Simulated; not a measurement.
# GdNiSi2: results and run times by method

The system is a crystal of composition GdNiSi2. A relaxation of cell and atoms at the r²SCAN level (8 atoms, 8×8×8 k mesh) needed 5.7 min, on 8 threads of an Arm Neoverse V1. Every run below took under ten minutes.

Starting cell: 8 atoms, space group Cmcm, edges of 8.440, 8.440 and 3.990 Å, angles of 90°, 90° and 152.2°, 16.55 Å³ per atom. Relaxations of cell and atoms, computed with an electronic-structure code. Further output: populations and fields on a grid. Settings: an 8×8×8 k mesh; spin-polarised. Hardware for each run: 8 threads of an Arm Neoverse V1.
- PBE (plane waves to 420 eV with PAW): 2.4 min; relaxed volume 16.62 Å³/atom, no gap, net moment 14.00 μB
- PBEsol (plane waves to 420 eV with PAW): 2.5 min; relaxed volume 16.04 Å³/atom, no gap, net moment 13.98 μB
- r²SCAN (plane waves to 500 eV with PAW): 5.7 min; relaxed volume 16.39 Å³/atom, no gap, net moment 14.23 μB

No ratio to PBE is drawn for r²SCAN, since the runs differ in settings.

The r²SCAN run was launched with `dft run input.yaml --threads 8 --pin off --max-ram 14336MiB --backend cpu --events-out ev --progress --plain --runs-dir out`.

Times are wall-clock times, each measured once on a shared host, where other jobs can slow it. The times of the program are those of a development build of December 2026. Some runs may not have reached the lowest state. The results hold for the settings shown, and need not be converged.
